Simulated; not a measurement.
# C4H12Se4Si at 11 levels of theory: results, times and hardware

C4H12Se4Si (SMILES C[Se][Si]([Se]C)([Se]C)[Se]C) has 21 atoms, and is taken here as neutral and with spin multiplicity 1. A run at the CCSD(T)/def2-TZVPP level (526 basis functions) finished in 1.7 min, on one NVIDIA H100 GPU and 11 threads of an AMD EPYC 7R13 (Zen 3).

Neighbour distances: Si–Se 2.27 Å, C–Se 1.96 Å, C–H 1.09 Å. Single points, run with an electronic-structure code. Hardware for each run: one NVIDIA H100 GPU and 11 threads of an AMD EPYC 7R13 (Zen 3).

| Method | Basis | Energy (hartree) | Correlation energy (hartree) | HOMO–LUMO gap (eV) | Wall time | Notes |
| --- | --- | --- | --- | --- | --- | --- |
| BLYP-D4 | def2-TZVPP (526 functions) | −10055.65227 | – | 3.56 | 3.5 s |  |
| revPBE-D4 | def2-TZVPP (526 functions) | −10054.72702 | – | 3.64 | 2.4 s |  |
| B97M-V | def2-TZVPP (526 functions) | −10053.74246 | – | 4.15 | 3.9 s |  |
| r²SCAN-D4 | def2-TZVPP (526 functions) | −10055.40448 | – | 4.05 | 3.2 s | also forces |
| HSE06-D4 | def2-TZVPP (526 functions) | −10054.13371 | – | 4.74 | 3.0 s |  |
| PBE0-D4 | def2-TZVPP (526 functions) | −10054.13904 | – | 5.50 | 2.7 s |  |
| r²SCAN0-D4 | def2-TZVPP (526 functions) | −10055.36083 | – | 5.77 | 2.7 s |  |
| PBE-QIDH | def2-TZVPP (526 functions) | −10052.74501 | – | – | 3.5 s | 45 frozen orbitals |
| MP2 | def2-QZVPP (1014 functions) | −10050.36524 | −3.20693 | – | 10 s | 45 frozen orbitals |
| RPA@PBE | def2-TZVPP (526 functions) | −10049.87328 | −3.04895 | – | 6.0 s | 45 frozen orbitals |
| CCSD(T) | def2-TZVPP (526 functions) | −10049.03312 | −2.07903 | – | 1.7 min | 45 frozen orbitals |

No ratio to BLYP-D4/def2-TZVPP is drawn for the higher levels, because of different settings or a GPU on a shared host.

The CCSD(T)/def2-TZVPP run was launched with `dft run in.yaml --threads 11 --pin off --events-out ev --progress --plain --max-ram 174080MiB --backend cuda --devices 0, --max-vram 75GiB`.

Times are wall-clock times, each measured once on a shared host, where other jobs can slow it. The program was a development build of December 2026, and later builds may differ in speed. Unless noted, its times include a search for a lower state from other starts. The results hold for the settings shown, and need not be converged.
